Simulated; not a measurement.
How long does CCSD(T) take for C2H11O2PSi2?

C2H11O2PSi2 (SMILES CO[SiH](P)O[SiH2]C) has 18 atoms, and is taken here as neutral and with spin multiplicity 1. A run at the CCSD(T)/def2-SVP level (165 basis functions) took 52 s, on 4 threads of an Arm Neoverse V1. Every run below took under a minute.

Neighbour distances include: Si–P 2.26 Å, Si–O 1.66 to 1.68 Å, Si–C 1.87 Å, C–O 1.41 Å. Single points, computed with an electronic-structure code. Each one ran with 4 threads of an Arm Neoverse V1.

Method   Basis                       Energy (hartree)  Correlation energy (hartree)  Wall time  Notes
MP2      def2-TZVPP (404 functions)  −1151.98410       −1.22507                      17 s       19 frozen orbitals
CCSD(T)  def2-SVP (165 functions)    −1151.22810       −1.08300                      52 s       19 frozen orbitals

No ratio is drawn from the two times, since the runs differ in settings.

Another geometry was used too. Neighbour distances include: Si–P 2.22 Å, Si–O 1.62 to 1.63 Å, Si–C 1.89 Å, C–O 1.40 Å. Single point, computed with an electronic-structure code. Settings: def2-SVP (165 functions); no search from other starts. r²SCAN-D4 took 2.8 s on 4 threads of an Arm Neoverse V1. Result: energy −1153.07046 hartree.

The CCSD(T)/def2-SVP run was launched with:
    dft run input.yaml --threads 4 --pin off --max-ram 7830MiB --events-out events.jsonl --progress --plain --runs-dir runs

Each time is the wall time of a single run on a host shared with other jobs, which makes it rough. The times of the program are those of a development build of December 2026. Unless noted, its times include a search for a lower state from other starts. The results hold for the settings shown, and need not be converged.
